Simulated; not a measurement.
# The cost of calculations on C2H8BMgS

C2H8BMgS (SMILES CB[S+](C)[MgH]) has 13 atoms, and is taken here with a charge of +1 and with spin multiplicity 1. A run at the CCSD(T)/def2-SVP level (118 basis functions) needed 15 s, on 2 threads of an Arm Neoverse V2. Every run below took under a minute.

Neighbour distances include: Mg–S 2.49 Å, C–S 1.82 Å, B–S 1.83 Å, B–C 1.54 Å. Single points, run with an electronic-structure code. Each run used 2 threads of an Arm Neoverse V2.

| Method | Basis | Energy (hartree) | Correlation energy (hartree) | HOMO–LUMO gap (eV) | Wall time | Notes |
| --- | --- | --- | --- | --- | --- | --- |
| PBE0 | def2-SVPD (172 functions) | −703.28266 | – | 6.27 | 5.4 s | also forces |
| MP2 | def2-TZVPP (279 functions) | −702.90055 | −0.82342 | – | 6.3 s | 9 frozen orbitals |
| CCSD(T) | def2-SVP (118 functions) | −702.37560 | −0.62160 | – | 15 s | 9 frozen orbitals |

No ratio to PBE0/def2-SVPD is drawn for MP2/def2-TZVPP or CCSD(T)/def2-SVP, since the runs differ in settings.

The CCSD(T)/def2-SVP run was launched with `dft run input.yaml --threads 2 --pin off --max-ram 4350MiB --events-out events.jsonl --progress --plain --runs-dir runs`.

Times are wall-clock times, each measured once on a shared host, where other jobs can slow it. The times of the program are those of a development build of December 2026. Unless noted, its times include a search for a lower state from other starts. Results belong to these settings; their convergence is not shown here.
